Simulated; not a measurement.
# The cost of calculations on Sr27Zr22Ti5O81

The system is a periodic cell of composition Sr27Zr22Ti5O81. A run at the HSE06 level (135 atoms, 1×1×1 k mesh) took 68 s, on one NVIDIA GB200 GPU and 8 threads of an Arm Neoverse V2. Every run below took under five minutes.

Cell: 135 atoms, space group P1, edges of 12.190 Å, angles of 90°, 13.42 Å³ per atom. Single point with forces, populations and analysis of states, run with an electronic-structure code. Settings: plane waves to 420 eV with PAW; a 1×1×1 k mesh; no spin polarisation. HSE06 took 68 s on one NVIDIA GB200 GPU and 8 threads of an Arm Neoverse V2. Result: gap 4.15 eV, largest force 0.335 eV/Å.

Starting cell: 135 atoms, space group P1, edges of 12.254 Å, angles of 90°, 13.63 Å³ per atom. Relaxation of the atoms and part of the cell, computed with an electronic-structure code. Further output: populations. Settings: plane waves to 420 eV with PAW; a 1×1×1 shifted k mesh; no spin polarisation. PBEsol took 31 s on one NVIDIA GB200 GPU and 8 threads of an Arm Neoverse V2. Result: relaxed volume 13.42 Å³/atom, gap 3.10 eV.

The HSE06 run was launched with `dft run in.yaml --threads 8 --pin off --max-ram 118750MiB --runs-dir r --events-out ev --progress --plain --backend cuda --devices 0, --max-vram 170GiB`.

Times are wall-clock times, each measured once on a host shared with other jobs, which makes it rough. Other jobs may have used the GPU too. The times of the program are those of a development build of December 2026. Gaps are read on the k mesh, which can miss the band edges. The results hold for the settings shown, and need not be converged.
